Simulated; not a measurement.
# Timings for Mo31S63: PBE, HSE06 and more

The system is a supercell of composition Mo31S63 with a charge of −1 per cell. A run at the HSE06 level (94 atoms, 1×1×1 shifted k mesh) took 3.2 min, on one NVIDIA H100 GPU and 4 threads of an AMD EPYC 7R13 (Zen 3), building on an earlier run. Every run below took under five minutes.

Cell: 94 atoms, edges of 12.489, 12.489 and 12.083 Å, angles of 90°, 90° and 120°, 17.36 Å³ per atom. Single points with forces, computed with an electronic-structure code. Settings: spin-polarised; total moment held. Each one ran with one NVIDIA H100 GPU and 4 threads of an AMD EPYC 7R13 (Zen 3).

| Method | Basis | k mesh | Gap (eV) | Largest force (eV/Å) | Net moment (μB) | Wall time | Notes |
| --- | --- | --- | --- | --- | --- | --- | --- |
| PBE | PAW (an earlier set), 420 eV | 2×2×2 shifted | 0.07 | 0.162 | 1.00 | 40 s | started from an earlier run; also populations, field gradients and analysis of states |
| r²SCAN | PAW (an earlier set), 500 eV | 1×1×1 shifted | 0.24 | 0.289 | 1.00 | 13 s |  |
| HSE06 | PAW (an earlier set), 420 eV | 1×1×1 shifted | – | 0.626 | – | 3.2 min | started from an earlier run; also populations, field gradients and analysis of states |

No ratio to PBE is drawn for r²SCAN or HSE06, since the runs differ in settings. At one k point in this cell, the results of HSE06 may be off.

Times are wall-clock times, each measured once on a host shared with other jobs, which makes it rough. Other jobs may have used the GPU too. The program was a development build of December 2026, and later builds may differ in speed. With spin, its times can include a search for a lower state. Gaps lie between the cell's highest filled and lowest empty level on the k mesh. Results belong to these settings; their convergence is not shown here.
